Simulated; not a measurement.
# CH6GeSn at 2 levels of theory: results, times and hardware

CH6GeSn (SMILES C.[GeH]#[SnH]) has 9 atoms, and is taken here as neutral and with spin multiplicity 1. A run at the r²SCAN-D4/def2-SVP level (102 basis functions) finished in 4.2 s, on 2 threads of an Intel Xeon at 2.5 GHz (Skylake/Cascade Lake).

Neighbour distances: Sn–Ge 2.67 Å, Sn–H 1.82 Å, Ge–H 1.64 Å, C–H 1.08 to 1.09 Å. No bond of normal length joins CH4 and SnGeH2, which come within 2.77 Å. Single points, run with an electronic-structure code. Each run used 2 threads of an Intel Xeon at 2.5 GHz (Skylake/Cascade Lake).
- r²SCAN-D4 (def2-SVP, 102 functions; no search from other starts; core potential): 4.2 s; energy −2332.70974 hartree
- HF (STO-3G, 56 functions): 2.0 s; energy −8055.81579 hartree

No ratio is drawn from the two times, since the runs differ in settings.

The r²SCAN-D4/def2-SVP run was launched with `dft run input.yaml --threads 2 --pin off --max-ram 4350MiB --events-out events.jsonl --progress --plain --runs-dir runs`.

Times are wall-clock times, each measured once on a shared host, where other jobs can slow it. The times of the program are those of a development build of December 2026. Unless noted, its times include a search for a lower state from other starts. Results belong to these settings; their convergence is not shown here.
